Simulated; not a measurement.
# W3O9 at 5 levels of theory: results, times and hardware

W3O9 has 12 atoms, and is taken here as neutral and with spin multiplicity 1. A run at the RPA@PBE/def2-SVP level (222 basis functions) needed 12 s, on 4 threads of an AMD EPYC 7B13 (Zen 3), building on an earlier run. Every run below took under a minute.

Neighbour distances: W–W 2.95 Å, W–O 1.69 to 1.95 Å. Single points, computed with an electronic-structure code. Settings: no search from other starts; core potential; started from an earlier run. Each one ran with 4 threads of an AMD EPYC 7B13 (Zen 3).

| Method | Basis | Energy (hartree) | Correlation energy (hartree) | HOMO–LUMO gap (eV) | Wall time | Notes |
| --- | --- | --- | --- | --- | --- | --- |
| PBE-D4 | def2-SVP (222 functions) | −877.84036 | – | 2.32 | 4.4 s |  |
| r²SCAN-D4 | def2-TZVP (399 functions) | −879.03318 | – | 2.77 | 13 s |  |
| PBE0-D4 | def2-SVP (222 functions) | −877.54568 | – | 4.60 | 6.5 s |  |
| MP2 | def2-SVP (222 functions) | −875.56214 | −2.89466 | – | 6.5 s | 9 frozen orbitals |
| RPA@PBE | def2-SVP (222 functions) | −876.31371 | −3.87734 | – | 12 s | 9 frozen orbitals |

No ratio to PBE-D4/def2-SVP is drawn for the higher levels, because of different settings or a start from an earlier run.

The RPA@PBE/def2-SVP run was launched with `dft run in.yaml --threads 4 --pin off --events-out ev --progress --plain --max-ram 6963MiB`.

Each time is the wall time of a single run on a shared host, where other jobs can slow it. The program was a development build of December 2026, and later builds may differ in speed. The results hold for the settings shown, and need not be converged.
